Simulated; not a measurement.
# CHAlN at 12 levels of theory: results, times and hardware

CHAlN has 4 atoms, and is taken here as neutral and with spin multiplicity 2. A run at the CCSD(T)/def2-QZVPP level (214 basis functions) finished in 93 s, on 4 threads of an Arm Neoverse V1.

Neighbour distances: Al–N 1.83 Å, C–N 1.21 Å, C–H 1.10 Å. Single points, run with an electronic-structure code.

| Method | Basis | Energy (hartree) | Correlation energy (hartree) | Dipole (D) | Wall time | Hardware | Notes |
| --- | --- | --- | --- | --- | --- | --- | --- |
| PBE | cc-pVDZ (51 functions) | −335.57453 | – | – | 4.1 s | 1 thread, AMD EPYC | unrestricted |
| r²SCAN | cc-pVDZ (51 functions) | −335.73912 | – | 1.51 | 10 s | 1 thread, AMD EPYC | unrestricted; also forces |
| HF | cc-pVDZ (51 functions) | −334.76963 | – | – | 4.1 s | 1 thread, AMD EPYC | unrestricted |
| B3LYP | cc-pVDZ (51 functions) | −335.84545 | – | – | 4.5 s | 1 thread, AMD EPYC | unrestricted |
| CAM-B3LYP | cc-pVDZ (51 functions) | −335.77670 | – | – | 5.5 s | 1 thread, AMD EPYC | unrestricted |
| ωB97X-V | cc-pVDZ (51 functions) | −335.74411 | – | – | 14 s | 1 thread, AMD EPYC | unrestricted |
| B2PLYP | cc-pVDZ (51 functions) | −335.61303 | – | – | 7.0 s | 1 thread, AMD EPYC | 7 frozen orbitals; unrestricted |
| MP2 | 6-31G (33 functions) | −334.91526 | −0.21558 | – | 4.9 s | 1 thread, AMD EPYC | 7 frozen orbitals; restricted open-shell; also forces |
| RPA@PBE | cc-pVDZ (51 functions) | −335.27035 | −0.52967 | – | 6.5 s | 1 thread, AMD EPYC | 7 frozen orbitals; unrestricted |
| MRCISD+Q(9,9) | cc-pVDZ (51 functions) | −335.12304 | – | – | 50 s | 1 thread, AMD EPYC | frozen core; restricted open-shell |
| CCSD(T) | cc-pVDZ (51 functions) | −335.12463 | −0.35500 | – | 70 s | 1 thread, AMD EPYC | 7 frozen orbitals; unrestricted; also forces |
| CCSD(T) | def2-TZVPP (118 functions) | −335.23172 | −0.42411 | – | 21 s | 1 × NVIDIA H100 + 2 threads, AMD EPYC 7R13 (Zen 3) | 7 frozen orbitals; unrestricted |
| CCSD(T) | def2-QZVPP (214 functions) | −335.26571 | −0.44762 | – | 93 s | 4 threads, Arm Neoverse V1 | 7 frozen orbitals; unrestricted |
| CCSDT(Q) | cc-pVDZ (51 functions) | −335.12704 | −0.35741 | – | 5.2 min | 1 thread, AMD EPYC | 7 frozen orbitals; unrestricted |

No ratio to PBE/cc-pVDZ is drawn for the higher levels, because of different hardware or settings or searches for a lower state. CCSDT(Q)/cc-pVDZ lies 2.41 millihartree below CCSD(T)/cc-pVDZ.

The CCSD(T)/def2-QZVPP run was launched with `dft run in.yaml --threads 4 --pin off --events-out ev --progress --plain --max-ram 9574MiB`.

Times are wall-clock times, each measured once on a shared host, where other jobs can slow it. Other jobs may have used the GPU too. The times of the program are those of a development build of December 2026. Unless noted, its times include a search for a lower state from other starts. The results hold for the settings shown, and need not be converged.
